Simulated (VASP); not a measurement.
# GaC44H36: results and run times by method

The system is a wire of composition GaC44H36. A run at the HSE06 level (81 atoms, 1×1×1 k mesh) needed 37 min in VASP, with 8 MPI ranks on an AMD EPYC 9R14 (Zen 4).

Cell: 81 atoms, edges of 17.200, 17.200 and 7.539 Å, angles of 90°. Single points with forces, stress and populations, run with VASP 6.6.1. Settings: plane waves to 520 eV with PAW (C, Ga_d, H); spin-polarised.

| Method | k mesh | Gap (eV) | Largest force (eV/Å) | Net moment (μB) | Wall time | Hardware | Notes |
| --- | --- | --- | --- | --- | --- | --- | --- |
| PBEsol | 1×1×2 | none | 0.054 | 0.00 | 8.8 min | 1 × NVIDIA H100 + 4 MPI ranks, AMD EPYC 7R13 (Zen 3) |  |
| HSE06 | 1×1×1 | 1.56 | 1.962 | 1.00 | 37 min | 8 MPI ranks, AMD EPYC 9R14 (Zen 4) | PRECFOCK = Fast |

No cost ratio is given, since the runs differ in hardware and settings. The time of HSE06 includes a first step with PBE, which took 3.9 min. A busy host probably lengthened the run of PBEsol.

Each step of the HSE06 run was launched with `mpirun -np 8 vasp_gam > vasp.out`.

Each time is the wall time of a single run on a shared host, where other jobs can slow it. Other jobs may have used the GPU too. Gaps lie between the cell's highest filled and lowest empty level on the k mesh. The 1×1×1 mesh is coarse, and a denser one would cost more. Results belong to these settings; their convergence is not shown here.
